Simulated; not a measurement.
# SiHCl4: results and run times by method

SiHCl4 has 6 atoms, and is taken here as neutral and with spin multiplicity 2. A run at the CCSD(T)/def2-TZVPP level (224 basis functions) needed 3.5 min, on 8 threads of an Arm Neoverse V2. Every run below took under five minutes.

Neighbour distances: Si–Cl 2.03 to 2.28 Å, Cl–H 1.51 Å. The geometry comes from a search for a transition state. Single points, computed with an electronic-structure code. Settings: unrestricted. Each one ran with 8 threads of an Arm Neoverse V2.

| Method | Basis | Energy (hartree) | Correlation energy (hartree) | Wall time | Notes |
| --- | --- | --- | --- | --- | --- |
| BLYP-D4 | def2-TZVPP (224 functions) | −2131.05674 | – | 1.9 s |  |
| PBE-D4 | def2-TZVPP (224 functions) | −2130.16820 | – | 1.9 s |  |
| B97M-V | def2-TZVPP (224 functions) | −2130.50081 | – | 8.5 s |  |
| r²SCAN-D4 | def2-TZVPP (224 functions) | −2130.91519 | – | 4.7 s |  |
| HF | STO-3G (46 functions) | −2104.54815 | – | 0.15 s |  |
| B3LYP-D4 | def2-TZVPP (224 functions) | −2131.13954 | – | 3.9 s |  |
| PBE0-D4 | def2-TZVPP (224 functions) | −2130.33553 | – | 5.5 s |  |
| ωB97M-V | def2-TZVPP (224 functions) | −2130.93817 | – | 10 s |  |
| PBE-QIDH | def2-TZVPP (224 functions) | −2129.90445 | – | 4.4 s | 25 frozen orbitals |
| MP2 | def2-QZVPP (380 functions) | −2128.68444 | −0.97062 | 12 s | 25 frozen orbitals |
| RPA@PBE | def2-TZVPP (224 functions) | −2129.03776 | −1.45566 | 3.3 s | 25 frozen orbitals |
| CCSD(T) | def2-TZVPP (224 functions) | −2128.64150 | −0.98848 | 3.5 min | 25 frozen orbitals |

No ratio to PBE-D4/def2-TZVPP is drawn for the higher levels, because of different settings or searches for a lower state.

The CCSD(T)/def2-TZVPP run was launched with `dft run in.yaml --threads 8 --pin off --events-out ev --progress --plain --max-ram 19148MiB`.

Each time is the wall time of a single run on a host shared with other jobs, which makes it rough. The times of the program are those of a development build of December 2026. Unless noted, its times include a search for a lower state from other starts. The results hold for the settings shown, and need not be converged.
